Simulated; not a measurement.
CH5BOS: results and run times by method

CH5BOS has 9 atoms, and is taken here as neutral and with spin multiplicity 1. A run at the CCSD(T)/def2-TZVPP level (205 basis functions) needed 39 s, on 4 threads of an Arm Neoverse V1. Every run below took under a minute.

Neighbour distances include: C–O 1.49 Å, B–O 1.34 Å, B–C 1.51 Å, S–H 1.34 Å. No bond of normal length joins CH3BO and H2S, which come within 2.88 Å. The geometry need not be a minimum. Single points, run with an electronic-structure code. Each run used 4 threads of an Arm Neoverse V1.

Method     Basis                       Energy (hartree)  Correlation energy (hartree)  HOMO–LUMO gap (eV)  Wall time  Notes
BLYP-D4    def2-TZVPP (205 functions)  −539.38918        –                             –                   1.3 s
PBE-D4     def2-TZVPP (205 functions)  −539.08013        –                             –                   1.2 s
B97M-V     def2-TZVPP (205 functions)  −539.31381        –                             –                   6.0 s
r²SCAN-D4  def2-TZVPP (205 functions)  −539.31814        –                             –                   2.6 s
HF         STO-3G (29 functions)       −531.65845        –                             –                   0.10 s
B3LYP-D4   def2-TZVPP (205 functions)  −539.46267        –                             –                   1.4 s
PBE0-D4    def2-TZVPP (205 functions)  −539.12158        –                             7.77                1.7 s
ωB97M-V    def2-TZVPP (205 functions)  −539.34203        –                             –                   4.8 s
PBE-QIDH   def2-TZVPP (205 functions)  −539.00987        –                             –                   3.0 s      8 frozen orbitals
MP2        def2-QZVPP (391 functions)  −538.66593        −0.74761                      –                   11 s       8 frozen orbitals
RPA@PBE    def2-TZVPP (205 functions)  −539.01321        −1.15880                      –                   2.9 s      8 frozen orbitals
CCSD(T)    def2-TZVPP (205 functions)  −538.66678        −0.76651                      –                   39 s       8 frozen orbitals

At the same numerical settings on the same kind of machine, PBE-QIDH/def2-TZVPP took about 2.5 times as long as PBE-D4/def2-TZVPP, RPA@PBE/def2-TZVPP about 2.4 times and CCSD(T)/def2-TZVPP about 33 times. No ratio to PBE-D4/def2-TZVPP is drawn for MP2/def2-QZVPP, since the runs differ in settings.

The CCSD(T)/def2-TZVPP run was launched with:
    dft run in.yaml --threads 4 --pin off --events-out ev --progress --plain --max-ram 9574MiB

Each time is the wall time of a single run on a shared host, where other jobs can slow it. The times of the program are those of a development build of December 2026. Unless noted, its times include a search for a lower state from other starts. Results belong to these settings; their convergence is not shown here.
